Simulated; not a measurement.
# What PBE and PBE0 cost for Si19H28

Si19H28 has 47 atoms, and is taken here as neutral and with spin multiplicity 3, which need not be its ground state. A run at the PBE0-D4/def2-TZVP level (871 basis functions) took 21 s, on one NVIDIA H100 GPU and 2 threads of an AMD EPYC 7R13 (Zen 3). Every run below took under a minute.

Neighbour distances: Si–Si 2.35 to 2.36 Å, Si–H 1.50 to 1.51 Å. Single points, run with an electronic-structure code. Settings: def2-TZVP (871 functions); unrestricted; no search from other starts; density fitting. Each run used one NVIDIA H100 GPU and 2 threads of an AMD EPYC 7R13 (Zen 3).

| Method | Energy (hartree) | Wall time | Notes |
| --- | --- | --- | --- |
| PBE-D4 | −5514.66242 | 21 s | started from an earlier run |
| PBE0-D4 | −5515.19013 | 21 s |  |

No ratio is drawn from the two times, since the runs differ in settings.

The PBE0-D4 run was launched with `dft run in.yaml --threads 2 --pin off --events-out ev --progress --plain --max-ram 22528MiB --backend cuda --devices 0, --max-vram 18GiB`.

Times are wall-clock times, each measured once on a shared host, where other jobs can slow it. Other jobs may have used the GPU too. The program was a development build of December 2026, and later builds may differ in speed. The results hold for the settings shown, and need not be converged.
